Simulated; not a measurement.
# C2H8InNO: results and run times by method

C2H8InNO (SMILES C[N](C)[InH][OH]) has 13 atoms, and is taken here as neutral and with spin multiplicity 1. A run at the CCSD(T)/def2-TZVPP level (286 basis functions) finished in 4.3 s, on one NVIDIA H100 GPU and 2 threads of an AMD EPYC 7R13 (Zen 3).

Neighbour distances include: In–O 1.99 Å, In–N 2.00 Å, C–N 1.44 Å, In–H 1.70 Å. Single points, computed with an electronic-structure code. Settings: core potential. Each one ran with one NVIDIA H100 GPU and 2 threads of an AMD EPYC 7R13 (Zen 3).

| Method | Basis | Energy (hartree) | Correlation energy (hartree) | HOMO–LUMO gap (eV) | Dipole (D) | Wall time | Notes |
| --- | --- | --- | --- | --- | --- | --- | --- |
| LDA | def2-TZVPP (286 functions) | −399.15011 | – | 3.25 | – | 1.5 s |  |
| revPBE-D4 | def2-TZVPP (286 functions) | −401.23145 | – | 3.34 | – | 1.6 s |  |
| B97M-V | def2-TZVPP (286 functions) | −401.19234 | – | 3.58 | – | 1.9 s |  |
| r²SCAN-D4 | def2-TZVPP (286 functions) | −401.17568 | – | 3.76 | 1.64 | 1.8 s | also forces |
| BHLYP-D4 | def2-TZVPP (286 functions) | −401.02609 | – | 6.88 | – | 1.4 s |  |
| HSE06-D4 | def2-TZVPP (286 functions) | −400.96940 | – | 4.41 | – | 1.6 s |  |
| PBE0-D4 | def2-TZVPP (286 functions) | −400.98270 | – | 5.15 | – | 1.6 s |  |
| PBE-QIDH | def2-TZVPP (286 functions) | −400.74461 | – | – | – | 2.1 s | 8 frozen orbitals |
| MP2 | def2-QZVPP (550 functions) | −400.35714 | −1.35477 | – | – | 3.2 s | 8 frozen orbitals |
| RPA@PBE | def2-TZVPP (286 functions) | −400.65315 | −1.73424 | – | – | 5.5 s | 8 frozen orbitals |
| CCSD(T) | def2-TZVPP (286 functions) | −400.16655 | −1.17655 | – | – | 4.3 s | 8 frozen orbitals |

No ratio to LDA/def2-TZVPP is drawn for the higher levels, because of different settings or a GPU on a shared host.

The CCSD(T)/def2-TZVPP run was launched with `dft run in.yaml --threads 2 --pin off --events-out ev --progress --plain --max-ram 31744MiB --backend cuda --devices 0, --max-vram 18GiB`.

Each time is the wall time of a single run on a shared host, where other jobs can slow it. Other jobs may have used the GPU too. The times of the program are those of a development build of December 2026. Unless noted, its times include a search for a lower state from other starts. The results hold for the settings shown, and need not be converged.
